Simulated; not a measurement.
How long does CCSDT(Q) take for CHOSi?

CHOSi has 4 atoms, and is taken here as neutral and with spin multiplicity 2. A run at the CCSDT(Q)/cc-pVTZ level (108 basis functions) finished in 2.1 min, on one NVIDIA H100 GPU and 2 threads of an AMD EPYC 7R13 (Zen 3). Every run below took under ten minutes.

Neighbour distances: Si–O 1.51 Å, Si–C 1.73 Å, C–H 1.09 Å. Single points, run with an electronic-structure code.

Method          Basis                       Energy (hartree)  Correlation energy (hartree)  Wall time  Hardware                                            Notes
PBE             cc-pVTZ (108 functions)     −403.07226        –                             7.0 s      1 × NVIDIA H100 + 2 threads, AMD EPYC 7R13 (Zen 3)  unrestricted
r²SCAN          cc-pVTZ (108 functions)     −403.26189        –                             12 s       1 × NVIDIA H100 + 2 threads, AMD EPYC 7R13 (Zen 3)  unrestricted
HF              cc-pVTZ (108 functions)     −402.17327        –                             15 s       1 thread, AMD EPYC 7R13 (Zen 3)                     unrestricted
B3LYP           cc-pVTZ (108 functions)     −403.36241        –                             5.5 s      1 × NVIDIA H100 + 2 threads, AMD EPYC 7R13 (Zen 3)  unrestricted
PBE0            cc-pVTZ (108 functions)     −403.08694        –                             10 s       1 × NVIDIA H100 + 2 threads, AMD EPYC 7R13 (Zen 3)  unrestricted
ωB97M-V         cc-pVTZ (108 functions)     −403.28439        –                             9.5 s      1 × NVIDIA H100 + 2 threads, AMD EPYC 7R13 (Zen 3)  unrestricted
B2PLYP          cc-pVTZ (108 functions)     −403.14484        –                             10 s       1 × NVIDIA H100 + 2 threads, AMD EPYC 7R13 (Zen 3)  7 frozen orbitals; unrestricted
RPA@PBE         cc-pVTZ (108 functions)     −402.90325        −0.78435                      6.5 s      1 × NVIDIA H100 + 2 threads, AMD EPYC 7R13 (Zen 3)  7 frozen orbitals; unrestricted
SC-NEVPT2(9,9)  cc-pVDZ (51 functions)      −402.47679        –                             8.0 s      1 thread, Intel Xeon Platinum 8375C (Ice Lake)      frozen core; restricted open-shell
CCSD(T)         cc-pVTZ (108 functions)     −402.68289        −0.51948                      30 s       1 × NVIDIA H100 + 2 threads, AMD EPYC 7R13 (Zen 3)  7 frozen orbitals; unrestricted
CCSD(T)         def2-QZVPP (214 functions)  −402.73279        −0.55010                      5.2 min    4 threads, Arm Neoverse V2                          7 frozen orbitals; unrestricted
CCSDT(Q)        cc-pVTZ (108 functions)     −402.68796        −0.52454                      2.1 min    1 × NVIDIA H100 + 2 threads, AMD EPYC 7R13 (Zen 3)  7 frozen orbitals; unrestricted

No ratio to PBE/cc-pVTZ is drawn for the higher levels, because of different hardware or settings or searches for a lower state. Some correlated runs don't start from the lowest Hartree–Fock determinant. ⟨S²⟩ of the unrestricted determinant reaches 1.30, against 0.75 for a pure spin state. CCSDT(Q)/cc-pVTZ lies 5.07 millihartree below CCSD(T)/cc-pVTZ. The T1 diagnostic reaches 0.071, so coupled cluster is less dependable here than usual.

Another geometry was used too. Neighbour distances: Si–O 1.53 Å, Si–C 1.82 Å, C–H 1.08 Å. Single points, run with an electronic-structure code. Settings: unrestricted.

Method  Basis                    Energy (hartree)  Correlation energy (hartree)  Wall time  Hardware                                            Notes
PBE     cc-pVTZ (108 functions)  −403.03220        –                             10 s       1 × NVIDIA H100 + 2 threads, AMD EPYC 7R13 (Zen 3)
MP2     cc-pVDZ (51 functions)   −402.45158        −0.34483                      9.5 s      1 thread, Arm Neoverse N1                           7 frozen orbitals

No ratio is drawn from the two times, since the runs differ in hardware and settings. ⟨S²⟩ of the unrestricted determinant reaches 1.81, against 0.75 for a pure spin state.

The CCSDT(Q)/cc-pVTZ run was launched with:
    dft run in.yaml --threads 2 --pin off --events-out ev --progress --plain --max-ram 24576MiB --backend cuda --devices 0, --max-vram 18GiB

Each time is the wall time of a single run on a shared host, where other jobs can slow it. Other jobs may have used the GPU too. The program was a development build of December 2026, and later builds may differ in speed. Unless noted, its times include a search for a lower state from other starts. The results hold for the settings shown, and need not be converged.
